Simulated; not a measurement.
# The cost of calculations on LaTlO2

The system is a crystal of composition LaTlO2. A run at the HSE06 level (8 atoms, 4×4×4 k mesh) needed 2.3 min, on one NVIDIA H100 GPU and 2 threads of an AMD EPYC 7R13 (Zen 3).

Cell: 8 atoms, space group I4_1/amd, edges of 6.889 Å, angles of 136.7°, 136.7° and 62.9°, 18.99 Å³ per atom. Single points with forces and stress, computed with an electronic-structure code. Settings: no spin polarisation.
- PBE (plane waves to 420 eV with PAW; 8×8×8 mesh; also bands on a path): 13 s on 2 threads of an AMD EPYC 7R13 (Zen 3); gap 0.92 eV, pressure 1.7 GPa, largest force 0.023 eV/Å
- r²SCAN (plane waves to 500 eV with PAW; 6×6×6 mesh): 16 s on 2 threads of an Arm Neoverse V2; gap 1.12 eV, pressure 0.0 GPa, largest force 0.000 eV/Å
- HSE06 (plane waves to 420 eV with PAW; 4×4×4 mesh; also bands on a path): 2.3 min on one NVIDIA H100 GPU and 2 threads of an AMD EPYC 7R13 (Zen 3); gap 1.57 eV, pressure −0.2 GPa, largest force 0.041 eV/Å
- PBE0 (plane waves to 420 eV with PAW; 4×4×4 mesh; also bands on a path): 2.9 min on one NVIDIA H100 GPU and 2 threads of an AMD EPYC 7R13 (Zen 3); gap 2.23 eV, pressure −0.1 GPa, largest force 0.033 eV/Å

No ratio to PBE is drawn for r²SCAN, HSE06 or PBE0, since the runs differ in hardware and settings.

Starting cell: 8 atoms, space group I4_1/amd, edges of 6.838 Å, angles of 136.8°, 136.8° and 62.7°, 18.47 Å³ per atom. Relaxation of cell and atoms, run with an electronic-structure code. Settings: plane waves to 500 eV with PAW; a 6×6×6 k mesh; no spin polarisation. r²SCAN+rVV10 took 75 s on 4 threads of an Arm Neoverse V2. Result: relaxed volume 18.71 Å³/atom, gap 1.07 eV.

The r²SCAN+rVV10 run was launched with `dft run input.yaml --threads 4 --pin off --max-ram 4608MiB --backend cpu --events-out ev --progress --plain --runs-dir out`.

Each time is the wall time of a single run on a shared host, where other jobs can slow it. Other jobs may have used the GPU too. The program was a development build of December 2026, and later builds may differ in speed. Gaps are read on the k mesh, which can miss the band edges. Results belong to these settings; their convergence is not shown here.
